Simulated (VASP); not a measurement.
# The cost of calculations on CuAl2

The system is a periodic cell of composition CuAl2. A run at the r²SCAN level (3 atoms, 16×16×8 k mesh) needed 21 min in VASP, with 1 MPI rank on an AMD EPYC (Zen 5).

Cell: 3 atoms, edges of 2.803, 2.836 and 5.925 Å, angles of 90°, 104.4° and 90°, 15.21 Å³ per atom. Single points with forces and stress, computed with VASP 6.6.1. Settings: a 16×16×8 k mesh; no spin polarisation.

| Method | Basis | Gap (eV) | Pressure (GPa) | Largest force (eV/Å) | Wall time | Hardware |
| --- | --- | --- | --- | --- | --- | --- |
| PBE | PAW (Al, Cu), 520 eV | none | 0.2 | 0.021 | 4.7 min | 1 MPI rank, Intel Xeon Platinum 8559C (Emerald Rapids) |
| PBEsol | PAW (Al, Cu), 520 eV | none | −3.3 | 0.129 | 5.5 min | 1 MPI rank, AMD EPYC 7R13 (Zen 3) |
| r²SCAN | PAW (Al, Cu), 660 eV | none | −2.9 | 0.154 | 21 min | 1 MPI rank, AMD EPYC (Zen 5) |

No ratio to PBE is drawn for r²SCAN, since the runs differ in hardware and settings. The time of r²SCAN includes a first step with PBE, which took 5.1 min. A busy host probably lengthened the run of PBE.

Each step of the r²SCAN run was launched with `mpirun -np 1 vasp_std > vasp.out`.

Each time is the wall time of a single run on a host shared with other jobs, which makes it rough. Results belong to these settings; their convergence is not shown here.
